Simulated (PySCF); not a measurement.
# C5H10BP: results and run times by method

C5H10BP (SMILES [BH3-][P+]1(C)C=C1C=C) has 17 atoms, and is taken here as neutral and with spin multiplicity 1. An NMR calculation at the PBE0/pcSseg-1 level (176 basis functions) finished in 19 s in PySCF, on 1 thread of an AMD EPYC 7R13 (Zen 3). Every run below took under a minute.

Neighbour distances include: C–P 1.82 to 1.85 Å, B–P 1.95 Å, C–C 1.33 to 1.42 Å, C–H 1.07 to 1.09 Å. NMR calculations, computed with PySCF 2.14.0 (with in-house routines). Settings: density fitting. Hardware for each run: 1 thread of an AMD EPYC 7R13 (Zen 3).
- PW91 (def2-SVP, 152 functions): 21 s; mean C shielding 83.1 ppm, mean H shielding 28.30 ppm, HOMO–LUMO gap 3.67 eV
- PBE0 (pcSseg-1, 176 functions; also field gradients): 19 s; mean C shielding 69.9 ppm, mean H shielding 28.17 ppm, HOMO–LUMO gap 5.61 eV

No cost ratio is given, since the runs differ in settings.

Each time is the wall time of a single run on a host shared with other jobs, which makes it rough. Results belong to these settings; their convergence is not shown here.
